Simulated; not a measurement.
# What r²SCAN and HSE06 cost for Al12SbN11

The system is a supercell of composition Al12SbN11. A run at the HSE06 level (24 atoms, 1×1×1 shifted k mesh) finished in 4.6 s, on one NVIDIA H100 GPU and 4 threads of an AMD EPYC 7R13 (Zen 3). Every run below took under ten seconds.

Cell: 24 atoms, edges of 6.191, 6.191 and 9.287 Å, angles of 60°, 10.49 Å³ per atom. Single points with forces, populations and analysis of states, computed with an electronic-structure code. Settings: a 1×1×1 shifted k mesh; no spin polarisation; symmetry off.

| Method | Basis | Gap (eV) | Largest force (eV/Å) | Wall time | Hardware |
| --- | --- | --- | --- | --- | --- |
| r²SCAN | PAW, 500 eV | 1.29 | 0.379 | 5.7 s | 4 threads, AMD EPYC 7R13 (Zen 3) |
| HSE06 | PAW, 420 eV | 2.02 | 0.279 | 4.6 s | 1 × NVIDIA H100 + 4 threads, AMD EPYC 7R13 (Zen 3) |

No cost ratio is given, since the runs differ in hardware and settings.

The HSE06 run was launched with `dft run in.yaml --threads 4 --pin off --max-ram 42750MiB --runs-dir r --events-out ev --progress --plain --backend cuda --devices 0, --max-vram 37GiB`.

Times are wall-clock times, each measured once on a shared host, where other jobs can slow it. Other jobs may have used the GPU too. The program was a development build of December 2026, and later builds may differ in speed. Gaps lie between the cell's highest filled and lowest empty level on the k mesh. The 1×1×1 mesh is coarse, and a denser one would cost more. Results belong to these settings; their convergence is not shown here.
